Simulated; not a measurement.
How long does RPA@PBE take for AlBP?

AlBP has 3 atoms, and is taken here with a charge of +1 and with spin multiplicity 1. A run at the RPA@PBE/cc-pVTZ level (98 basis functions) needed 27 s, on 1 thread of an AMD EPYC 7R13 (Zen 3). Every run below took under a minute.

Neighbour distances: B–P 1.67 Å, Al–B 2.00 Å. Single points, computed with an electronic-structure code. Settings: cc-pVTZ (98 functions); unrestricted. Each run used 1 thread of an AMD EPYC 7R13 (Zen 3).

Method   Energy (hartree)  Correlation energy (hartree)  Wall time  Notes
LDA      −605.64886        –                             13 s
PBE      −607.91191        –                             20 s
r²SCAN   −608.17215        –                             56 s       also forces
HF       −607.01127        –                             12 s
B3LYP    −608.28494        –                             23 s
PBE0     −607.96284        –                             21 s       also forces
ωB97M-V  −608.19979        –                             44 s       also forces
B2PLYP   −607.98176        –                             21 s       11 frozen orbitals
RPA@PBE  −607.42346        −0.44807                      27 s       11 frozen orbitals

No ratio to PBE is drawn for the higher levels, because of different settings or searches for a lower state. ⟨S²⟩ of the unrestricted determinant reaches 1.40, against 0.00 for a pure spin state.

The RPA@PBE run was launched with:
    dft run in.yaml --threads 1 --pin off --events-out ev --progress --plain --max-ram 4096MiB --backend cpu

Times are wall-clock times, each measured once on a shared host, where other jobs can slow it. The times of the program are those of a development build of December 2026. Unless noted, its times include a search for a lower state from other starts. The results hold for the settings shown, and need not be converged.
